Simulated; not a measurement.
# Timings for BGeOF: HF and r²SCAN

BGeOF (SMILES F[B][O][Ge]) has 4 atoms, and is taken here as neutral and with spin multiplicity 3, which need not be its ground state. A run at the r²SCAN-D4/def2-SVP level (74 basis functions) finished in 8.1 s, on 1 thread of an AMD EPYC (Zen 3). Every run below took under ten seconds.

Neighbour distances: Ge–O 1.78 Å, B–F 1.34 Å, B–O 1.29 Å. Single points, run with an electronic-structure code. Settings: unrestricted. Each run used 1 thread of an AMD EPYC (Zen 3).

| Method | Basis | Energy (hartree) | Wall time | Notes |
| --- | --- | --- | --- | --- |
| r²SCAN-D4 | def2-SVP (74 functions) | −2276.42127 | 8.1 s | no search from other starts |
| HF | STO-3G (33 functions) | −2248.00197 | 2.5 s |  |

No cost ratio is given, since the runs differ in settings.

The r²SCAN-D4/def2-SVP run was launched with `dft run input.yaml --threads 1 --pin off --max-ram 2610MiB --events-out events.jsonl --progress --plain --runs-dir runs`.

Each time is the wall time of a single run on a host shared with other jobs, which makes it rough. The program was a development build of December 2026, and later builds may differ in speed. Unless noted, its times include a search for a lower state from other starts. Results belong to these settings; their convergence is not shown here.
